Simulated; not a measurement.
# C3H5NO2 at 11 levels of theory: results, times and hardware

C3H5NO2 has 11 atoms, and is taken here as neutral and with spin multiplicity 1. A run at the CCSD(T)/def2-TZVPP level (256 basis functions) needed 57 s, on 4 threads of an Intel Xeon 6975P-C (Granite Rapids). Every run below took under a minute.

Neighbour distances include: C–O 1.31 to 1.49 Å, C–N 1.28 to 1.47 Å, C–C 1.49 to 1.83 Å, O–H 0.97 Å. Single points, run with an electronic-structure code. Each run used 4 threads of an Intel Xeon 6975P-C (Granite Rapids).

| Method | Basis | Energy (hartree) | Correlation energy (hartree) | HOMO–LUMO gap (eV) | Dipole (D) | Wall time | Notes |
| --- | --- | --- | --- | --- | --- | --- | --- |
| LDA | def2-TZVPP (256 functions) | −320.05024 | – | 6.21 | – | 0.75 s |  |
| revPBE-D4 | def2-TZVPP (256 functions) | −322.56067 | – | 6.07 | – | 1.3 s |  |
| B97M-V | def2-TZVPP (256 functions) | −322.57703 | – | 6.73 | – | 3.4 s |  |
| r²SCAN-D4 | def2-TZVPP (256 functions) | −322.45896 | – | 6.91 | 0.45 | 2.1 s | also forces |
| HSE06-D4 | def2-TZVPP (256 functions) | −322.25891 | – | 7.64 | – | 1.7 s |  |
| LC-ωPBE | def2-TZVPP (256 functions) | −322.42868 | – | 13.35 | – | 1.4 s |  |
| PBE0-D4 | def2-TZVPP (256 functions) | −322.27513 | – | 8.42 | – | 1.5 s |  |
| B2PLYP | def2-TZVPP (256 functions) | −322.38387 | – | – | – | 3.0 s | 6 frozen orbitals |
| MP2 | def2-QZVPP (492 functions) | −322.03813 | −1.23731 | – | – | 14 s | 6 frozen orbitals |
| RPA@PBE | def2-TZVPP (256 functions) | −322.51267 | −1.79429 | – | – | 3.3 s | 6 frozen orbitals |
| CCSD(T) | def2-TZVPP (256 functions) | −322.01131 | −1.22495 | – | – | 57 s | 6 frozen orbitals |

On like hardware and at like settings, B2PLYP/def2-TZVPP took about 2.3 times as long as revPBE-D4/def2-TZVPP, RPA@PBE/def2-TZVPP about 2.5 times and CCSD(T)/def2-TZVPP about 44 times. No ratio to revPBE-D4/def2-TZVPP is drawn for r²SCAN-D4/def2-TZVPP or MP2/def2-QZVPP, since the runs differ in settings.

The CCSD(T)/def2-TZVPP run was launched with `dft run in.yaml --threads 4 --pin off --events-out ev --progress --plain --max-ram 10444MiB`.

Each time is the wall time of a single run on a shared host, where other jobs can slow it. The times of the program are those of a development build of December 2026. Unless noted, its times include a search for a lower state from other starts. The results hold for the settings shown, and need not be converged.
